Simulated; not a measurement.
# How long does r²SCAN take for SiC?

The system is a periodic cell of composition SiC. A run at the r²SCAN level (96 atoms, 1×1×1 k mesh) finished in 5.5 s, on one NVIDIA GB300 GPU and 8 threads of an Arm Neoverse V2.

Cell: 96 atoms, space group P1, edges of 9.234, 10.663 and 10.076 Å, angles of 90°, 10.33 Å³ per atom. Single points with forces, populations and analysis of states, computed with an electronic-structure code. Settings: a 1×1×1 k mesh; no spin polarisation. Hardware for each run: one NVIDIA GB300 GPU and 8 threads of an Arm Neoverse V2.

| Method | Basis | Gap (eV) | Largest force (eV/Å) | Wall time |
| --- | --- | --- | --- | --- |
| PBE | PAW, 420 eV | 0.15 | 42.104 | 3.3 s |
| r²SCAN | PAW, 500 eV | 0.26 | 42.635 | 5.5 s |

No ratio is drawn from the two times, since the runs differ in settings. The forces show that the atoms are well away from equilibrium.

The r²SCAN run was launched with `dft run in.yaml --threads 8 --pin off --max-ram 118750MiB --runs-dir r --events-out ev --progress --plain --backend cuda --devices 0,`.

Times are wall-clock times, each measured once on a shared host, where other jobs can slow it. Other jobs may have used the GPU too. The program was a development build of December 2026, and later builds may differ in speed. Gaps are read on the k mesh, which can miss the band edges. The results hold for the settings shown, and need not be converged.
